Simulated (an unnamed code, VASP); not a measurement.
# The cost of calculations on BeTe

The system is a crystal of composition BeTe. A run at the HSE06 level (2 atoms, 4×4×4 k mesh) took 3.4 min in VASP, with 1 MPI rank on an Intel Xeon Platinum 8259CL (Cascade Lake).

Cell: 2 atoms, space group Pm-3m, edges of 3.365 Å, angles of 90°, 19.05 Å³ per atom. Single points, computed with VASP 6.6.1. Settings: no spin polarisation.
- PBE (plane waves to 600 eV with PAW (Be, Te); 4×4×4 mesh): 5.4 s with 1 MPI rank on an Intel Xeon Platinum 8559C (Emerald Rapids); no gap, pressure −1.2 GPa
- r²SCAN (plane waves to 520 eV with PAW (Be, Te); 6×6×6 mesh): 60 s with 1 MPI rank on an Intel Xeon Platinum 8259CL (Cascade Lake); no gap, pressure −0.4 GPa
- HSE06 (plane waves to 520 eV with PAW (Be, Te); 4×4×4 mesh): 3.4 min with 1 MPI rank on an Intel Xeon Platinum 8259CL (Cascade Lake); no gap, pressure −3.2 GPa

No ratio to PBE is drawn for r²SCAN or HSE06, since the runs differ in hardware and settings. The times of r²SCAN and HSE06 include a first step with PBE, which took 16 s and 14 s.

Starting cell: 2 atoms, space group Pm-3m, edges of 3.308 Å, angles of 90°, 18.10 Å³ per atom. Relaxation of cell and atoms, computed with the unnamed code. Further output: fields on a grid. Settings: plane waves to 500 eV with PAW; an 8×8×8 k mesh; no spin polarisation; r²SCAN+rVV10. Result: relaxed volume 18.84 Å³/atom, no gap.

Each step of the HSE06 run was launched with `mpirun -np 1 vasp_std > vasp.out`.

Times are wall-clock times, each measured once on a host shared with other jobs, which makes it rough. The 4×4×4 mesh is coarse, and a denser one would cost more. Results belong to these settings; their convergence is not shown here.
